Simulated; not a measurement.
C4H6FNSi: results and run times by method

C4H6FNSi (SMILES Fc1ccc([SiH3])[nH]1) has 13 atoms, and is taken here as neutral and with spin multiplicity 1. A run at the CCSD(T)/def2-SVP level (132 basis functions) took 32 s, on 2 threads of an Arm Neoverse V1. Every run below took under a minute.

Neighbour distances include: Si–C 1.86 Å, C–F 1.33 Å, C–N 1.36 to 1.40 Å, C–C 1.39 to 1.43 Å. Single points, computed with an electronic-structure code. Hardware for each run: 2 threads of an Arm Neoverse V1.

Method   Basis                       Energy (hartree)  Correlation energy (hartree)  Wall time  Notes
MP2      def2-TZVPP (312 functions)  −599.09625        −1.20963                      13 s       11 frozen orbitals
CCSD(T)  def2-SVP (132 functions)    −598.48296        −1.05320                      32 s       11 frozen orbitals

No ratio is drawn from the two times, since the runs differ in settings.

Another geometry was used too. Neighbour distances include: Si–C 1.87 Å, C–F 1.34 Å, C–N 1.35 to 1.37 Å, C–C 1.37 to 1.41 Å. Single point, computed with an electronic-structure code. Settings: def2-SVP (132 functions); no search from other starts. r²SCAN-D4 took 3.0 s on 2 threads of an Arm Neoverse V1. Result: energy −599.58957 hartree, HOMO–LUMO gap 5.05 eV.

The CCSD(T)/def2-SVP run was launched with:
    dft run input.yaml --threads 2 --pin off --max-ram 5220MiB --events-out events.jsonl --progress --plain --runs-dir runs

Times are wall-clock times, each measured once on a host shared with other jobs, which makes it rough. The times of the program are those of a development build of December 2026. Unless noted, its times include a search for a lower state from other starts. Results belong to these settings; their convergence is not shown here.
